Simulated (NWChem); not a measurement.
# CH4FGe at 2 levels of theory: results, times and hardware

CH4FGe (SMILES F[CH2][GeH2]) has 7 atoms, and is taken here as neutral and with spin multiplicity 2. A run at the B3LYP/6-31G* level (73 basis functions) took 56 s in NWChem, on 1 thread of an Intel Xeon Platinum 8488C (Sapphire Rapids). Every run below took under a minute.

Neighbour distances: Ge–C 2.04 Å, C–F 1.38 Å, Ge–H 1.56 Å, C–H 1.09 Å. Single points with forces, computed with NWChem 7.3.0. Settings: unrestricted. Hardware for each run: 1 thread of an Intel Xeon Platinum 8488C (Sapphire Rapids).

| Method | Basis | Energy (hartree) | Dipole (D) | Wall time | Notes |
| --- | --- | --- | --- | --- | --- |
| HF | 3-21G (48 functions) | −2204.14812 | – | 5.7 s |  |
| B3LYP | 6-31G* (73 functions) | −2217.04693 | 1.65 | 56 s | Cartesian functions |

No ratio is drawn from the two times, since the runs differ in settings.

The B3LYP/6-31G* run was launched with `python run.py`.

Times are wall-clock times, each measured once on a host shared with other jobs, which makes it rough. Results belong to these settings; their convergence is not shown here.
